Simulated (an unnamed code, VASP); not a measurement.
# What PBE and B3LYP cost for BiS

The system is a crystal of composition BiS. A relaxation of cell and atoms at the B3LYP level (2 atoms, 4×4×4 k mesh) took 48 s in the unnamed code, on one NVIDIA H100 GPU and 2 threads of an AMD EPYC 7R13 (Zen 3).

Starting cell: 2 atoms, space group Pm-3m, edges of 4.003 Å, angles of 90°, 32.07 Å³ per atom. Relaxations of cell and atoms, computed with the unnamed code. Settings: plane waves to 420 eV with PAW; a 4×4×4 k mesh; no spin polarisation.

| Method | Relaxed volume (Å³/atom) | Gap (eV) | Wall time | Hardware |
| --- | --- | --- | --- | --- |
| PBE | 23.02 | none | 3.6 s | 1 thread, Arm Neoverse V2 |
| HF | 24.12 | none | 41 s | 1 × NVIDIA H100 + 2 threads, AMD EPYC 7R13 (Zen 3) |
| B3LYP | 24.08 | none | 48 s | 1 × NVIDIA H100 + 2 threads, AMD EPYC 7R13 (Zen 3) |
| PBE0 | 22.51 | none | 38 s | 1 × NVIDIA H100 + 2 threads, AMD EPYC 7R13 (Zen 3) |
| PBEsol0 | 21.47 | none | 51 s | 1 × NVIDIA H100 + 2 threads, AMD EPYC 7R13 (Zen 3) |

No ratio to PBE is drawn for B3LYP, PBE0 or PBEsol0, since the runs differ in hardware and settings. The cell relaxes to 24.08 Å³ per atom with B3LYP, against 23.02 with PBE.

The cell is the same as at the start above. Single points, computed with VASP 6.6.1. Settings: no spin polarisation.

| Method | Basis | k mesh | Gap (eV) | Pressure (GPa) | Notes |
| --- | --- | --- | --- | --- | --- |
| PBE | PAW (Bi_d, S), 520 eV | 4×4×4 | none | −11.2 | also fields on a grid |
| r²SCAN | PAW (Bi_d, S), 550 eV | 7×7×7 | none | −11.9 |  |
| HF | PAW (Bi_d, S), 520 eV | 4×4×4 | none | −12.5 |  |
| r²SCANh | PAW (Bi_d, S), 520 eV | 4×4×4 | none | −12.9 |  |

Each step of the r²SCANh run was launched with `mpirun -np 1 vasp_std > vasp.out`.

Each time is the wall time of a single run on a shared host, where other jobs can slow it. Other jobs may have used the GPU too. The times of the unnamed code are those of a development build of December 2026. Results belong to these settings; their convergence is not shown here.
